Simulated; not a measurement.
# The cost of calculations on SiPF3

SiPF3 (SMILES FP=[Si](F)F) has 5 atoms, and is taken here as neutral and with spin multiplicity 3, which need not be its ground state. A geometry optimisation at the MP2/aug-cc-pV(T+d)Z level (248 basis functions) took 3.5 min, on 4 threads of an Intel Xeon Platinum 8488C (Sapphire Rapids). Every run below took under five minutes.

Neighbour distances at the start: Si–P 2.24 Å, P–F 1.58 Å, Si–F 1.59 to 1.60 Å. Geometry optimisations, computed with an electronic-structure code. Settings: aug-cc-pV(T+d)Z (248 functions); unrestricted.

| Method | Energy (hartree) | Correlation energy (hartree) | Dipole (D) | Wall time | Hardware | Notes |
| --- | --- | --- | --- | --- | --- | --- |
| LDA | −926.31144 | – | 0.87 | 37 s | 4 threads, Arm Neoverse N1 |  |
| PBE | −930.02873 | – | 0.85 | 69 s | 4 threads, Arm Neoverse N1 |  |
| r²SCAN | −930.44187 | – | 0.69 | 2.1 min | 4 threads, Arm Neoverse N1 |  |
| HF | −928.25051 | – | 0.46 | 97 s | 4 threads, Arm Neoverse N1 |  |
| B3LYP | −930.64632 | – | 0.83 | 2.6 min | 4 threads, Arm Neoverse N1 |  |
| PBE0 | −930.07434 | – | 0.74 | 1.8 min | 4 threads, Arm Neoverse N1 |  |
| B2PLYP | −930.22492 | – | – | 3.5 min | 4 threads, Intel Xeon Platinum 8488C (Sapphire Rapids) | 13 frozen orbitals |
| MP2 | −929.23267 | −0.98412 | – | 3.5 min | 4 threads, Intel Xeon Platinum 8488C (Sapphire Rapids) | 13 frozen orbitals |

No ratio to PBE is drawn for the higher levels, because of different hardware or possibly different numbers of steps.

The MP2 run was launched with `dft run input.yaml --threads 4 --pin off --max-ram 8192MiB --backend cpu --events-out ev --progress --plain --runs-dir out`.

Each time is the wall time of a single run on a shared host, where other jobs can slow it. The times of the program are those of a development build of December 2026. Unless noted, its times include a search for a lower state from other starts. Results belong to these settings; their convergence is not shown here.
